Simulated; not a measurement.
# What BLYP and CCSD(T) cost for C4H6Zn

C4H6Zn (SMILES C=[CH][Zn][CH]=C) has 11 atoms, and is taken here as neutral and with spin multiplicity 1. A run at the CCSD(T)/def2-TZVPP level (272 basis functions) finished in 4.6 min, on 4 threads of an Arm Neoverse V1. Every run below took under five minutes.

Neighbour distances: Zn–C 1.93 Å, C–C 1.33 Å, C–H 1.09 Å. Single points, computed with an electronic-structure code. Hardware for each run: 4 threads of an Arm Neoverse V1.

| Method | Basis | Energy (hartree) | Correlation energy (hartree) | HOMO–LUMO gap (eV) | Dipole (D) | Wall time | Notes |
| --- | --- | --- | --- | --- | --- | --- | --- |
| BLYP-D4 | def2-TZVPP (272 functions) | −1935.45011 | – | 4.51 | – | 2.8 s |  |
| revPBE-D4 | def2-TZVPP (272 functions) | −1935.27954 | – | 4.56 | – | 2.5 s |  |
| B97M-V | def2-TZVPP (272 functions) | −1935.06595 | – | 4.97 | – | 12 s |  |
| r²SCAN-D4 | def2-TZVPP (272 functions) | −1935.30657 | – | 4.95 | 0.11 | 5.5 s | also forces |
| HSE06-D4 | def2-TZVPP (272 functions) | −1934.96518 | – | 5.82 | – | 4.3 s |  |
| PBE0-D4 | def2-TZVPP (272 functions) | −1934.97675 | – | 6.59 | – | 3.8 s |  |
| r²SCANh-D4 | def2-TZVPP (272 functions) | −1935.28299 | – | 5.71 | – | 6.5 s |  |
| B2PLYP | def2-TZVPP (272 functions) | −1934.99457 | – | – | – | 7.5 s | 13 frozen orbitals |
| MP2 | def2-QZVPP (508 functions) | −1934.03648 | −1.23682 | – | – | 31 s | 13 frozen orbitals |
| RPA@PBE | def2-TZVPP (272 functions) | −1934.39746 | −1.72065 | – | – | 6.5 s | 13 frozen orbitals |
| CCSD(T) | def2-TZVPP (272 functions) | −1933.94710 | −1.19547 | – | – | 4.6 min | 13 frozen orbitals |

On like hardware and at like settings, B2PLYP/def2-TZVPP took about 2.7 times as long as BLYP-D4/def2-TZVPP, RPA@PBE/def2-TZVPP about 2.4 times and CCSD(T)/def2-TZVPP about 99 times. No ratio to BLYP-D4/def2-TZVPP is drawn for r²SCAN-D4/def2-TZVPP or MP2/def2-QZVPP, since the runs differ in settings.

The CCSD(T)/def2-TZVPP run was launched with `dft run in.yaml --threads 4 --pin off --events-out ev --progress --plain --max-ram 10444MiB`.

Times are wall-clock times, each measured once on a host shared with other jobs, which makes it rough. The program was a development build of December 2026, and later builds may differ in speed. Unless noted, its times include a search for a lower state from other starts. Results belong to these settings; their convergence is not shown here.
